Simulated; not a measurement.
# CH4AlMg at 6 levels of theory: results, times and hardware

CH4AlMg has 7 atoms, and is taken here with a charge of −1 and with spin multiplicity 1. A run at the CCSD(T)/def2-TZVPPD level (188 basis functions) finished in 36 s, on 2 threads of an Arm Neoverse V2. Every run below took under a minute.

Neighbour distances include: Mg–Al 2.69 Å, Al–C 1.83 Å, Mg–C 2.04 Å, Al–H 1.62 to 1.69 Å. Single points, computed with an electronic-structure code. Settings: def2-TZVPPD (188 functions). Each one ran with 2 threads of an Arm Neoverse V2.

| Method | Energy (hartree) | Correlation energy (hartree) | HOMO–LUMO gap (eV) | Wall time | Notes |
| --- | --- | --- | --- | --- | --- |
| PBE-D4 | −482.69538 | – | – | 1.8 s |  |
| r²SCAN-D4 | −482.93395 | – | – | 3.6 s |  |
| B3LYP-D4 | −483.07335 | – | – | 2.6 s |  |
| PBE0-D4 | −482.73929 | – | 3.88 | 2.3 s |  |
| ωB97M-V | −482.95054 | – | – | 8.5 s |  |
| CCSD(T) | −482.22780 | −0.54789 | – | 36 s | 7 frozen orbitals |

At the same numerical settings on the same kind of machine, r²SCAN-D4 took about 2.1 times as long as PBE-D4, ωB97M-V about 4.9 times and CCSD(T) about 21 times.

The CCSD(T) run was launched with `dft run in.yaml --threads 2 --pin off --events-out ev --progress --plain --max-ram 4352MiB`.

Times are wall-clock times, each measured once on a host shared with other jobs, which makes it rough. The program was a development build of December 2026, and later builds may differ in speed. Unless noted, its times include a search for a lower state from other starts. Results belong to these settings; their convergence is not shown here.
